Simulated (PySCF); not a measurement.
# HfSiH3O4Cl3: results and run times by method

HfSiH3O4Cl3 has 12 atoms, and is taken here as neutral and with spin multiplicity 1. A run at the CCSD(T)/def2-SVP level (175 basis functions) finished in 9.0 min in PySCF, on 4 threads of an Intel Xeon Platinum 8488C (Sapphire Rapids).

Neighbour distances: Hf–O 1.92 to 1.99 Å, Si–Cl 2.04 to 2.05 Å, Si–O 1.61 Å, O–H 0.95 Å. Single points, computed with PySCF 2.14.0. Settings: density fitting; core potential. Each one ran with 4 threads of an Intel Xeon Platinum 8488C (Sapphire Rapids).

| Method | Basis | Energy (hartree) | Correlation energy (hartree) | HOMO–LUMO gap (eV) | Dipole (D) | Wall time | Notes |
| --- | --- | --- | --- | --- | --- | --- | --- |
| PBE-D4 | def2-TZVPP (390 functions) | −2020.52464 | – | 6.33 | 4.17 | 38 s |  |
| SVWN5 | def2-TZVPP (390 functions) | −2013.69814 | – | 6.33 | 4.22 | 26 s |  |
| r²SCAN-D4 | def2-TZVPP (390 functions) | −2021.29281 | – | 7.20 | 4.21 | 53 s |  |
| B3LYP-D4 | def2-TZVPP (390 functions) | −2021.61845 | – | 8.00 | 4.15 | 29 s |  |
| PBE0-D4 | def2-TZVPP (390 functions) | −2020.62174 | – | 8.61 | 4.18 | 32 s |  |
| ωB97M-V | def2-TZVPP (390 functions) | −2021.28558 | – | 12.01 | 4.16 | 2.6 min |  |
| PBE-QIDH | def2-TZVPP (390 functions) | −2020.16452 | – | – | – | 44 s | 24 frozen orbitals |
| MP2 | def2-TZVPP (390 functions) | −2018.77503 | −1.94893 | – | – | 23 s | 24 frozen orbitals |
| CCSD(T) | def2-SVP (175 functions) | −2017.37315 | −1.53091 | – | – | 9.0 min | 24 frozen orbitals |

On like hardware and at like settings, r²SCAN-D4/def2-TZVPP took about 1.4 times as long as PBE-D4/def2-TZVPP, and PBE0-D4/def2-TZVPP about 0.84 times. A ratio under one can come from fewer iterations or a quieter host. No ratio to PBE-D4/def2-TZVPP is drawn for some of the others, because of different settings or possibly different loads on the hosts.

The CCSD(T)/def2-SVP run was launched with `python input.py`.

Each time is the wall time of a single run on a host shared with other jobs, which makes it rough. Results belong to these settings; their convergence is not shown here.
